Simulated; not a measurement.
# Timings for HfSO: PBEsol and r²SCAN

The system is a crystal of composition HfSO. A relaxation of cell and atoms at the r²SCAN+rVV10 level (6 atoms, 8×8×8 k mesh) finished in 5.6 min, on 2 threads of an Intel Xeon at 2.5 GHz (Skylake/Cascade Lake). Every run below took under ten minutes.

Starting cell: 6 atoms, space group R-3m, edges of 9.459 Å, angles of 21.7°, 16.90 Å³ per atom. Relaxation of cell and atoms, computed with an electronic-structure code. Further output: fields on a grid. Settings: plane waves to 500 eV with PAW; an 8×8×8 k mesh; no spin polarisation. r²SCAN+rVV10 took 5.6 min on 2 threads of an Intel Xeon at 2.5 GHz (Skylake/Cascade Lake). Result: relaxed volume 16.68 Å³/atom, gap 2.65 eV.

Starting cell: 6 atoms, space group R-3m, edges of 6.993 Å, angles of 33.1°, 15.11 Å³ per atom. Relaxation of cell and atoms, computed with an electronic-structure code. Settings: plane waves to 420 eV with PAW; a 6×6×6 k mesh; no spin polarisation. PBEsol took 4.5 min on 2 threads of an Intel Xeon at 2.5 GHz (Skylake/Cascade Lake). Result: relaxed volume 16.90 Å³/atom, gap 2.16 eV.

The r²SCAN+rVV10 run was launched with `dft run input.yaml --threads 2 --pin off --max-ram 2211MiB --backend cpu --events-out ev --progress --plain --runs-dir out`.

Each time is the wall time of a single run on a host shared with other jobs, which makes it rough. The program was a development build of December 2026, and later builds may differ in speed. Gaps are read on the k mesh, which can miss the band edges. The results hold for the settings shown, and need not be converged.
